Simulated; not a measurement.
# The cost of calculations on CH9AlInNSi

CH9AlInNSi has 14 atoms, and is taken here as neutral and with spin multiplicity 3, which need not be its ground state. A run at the B3LYP5/def2-SVP level (135 basis functions) took 13 s, on 4 threads of an Intel Xeon Platinum 8488C (Sapphire Rapids).

Neighbour distances include: In–Si 2.91 Å, In–Al 2.90 Å, In–N 2.35 Å, In–C 2.17 Å. Single point, computed with an electronic-structure code. Settings: def2-SVP (135 functions); restricted open-shell; core potential. B3LYP5 took 13 s on 4 threads of an Intel Xeon Platinum 8488C (Sapphire Rapids). Result: energy −819.78511 hartree.

Another geometry was used too. Neighbour distances include: In–Al 3.25 Å, In–N 2.63 Å, In–C 2.43 Å, Si–N 1.98 Å. The geometry need not be a minimum. Single point with forces, computed with an electronic-structure code. Settings: STO-3G (64 functions); unrestricted. wPBEh took 6.5 s on 4 threads of an Intel Xeon Platinum 8488C (Sapphire Rapids). Result: energy −6306.61932 hartree, dipole 3.44 D.

The B3LYP5/def2-SVP run was launched with `dft run in.yaml --threads 4 --pin off --events-out ev --progress --plain --max-ram 10444MiB`.

Each time is the wall time of a single run on a shared host, where other jobs can slow it. The program was a development build of December 2026, and later builds may differ in speed. Unless noted, its times include a search for a lower state from other starts. Results belong to these settings; their convergence is not shown here.
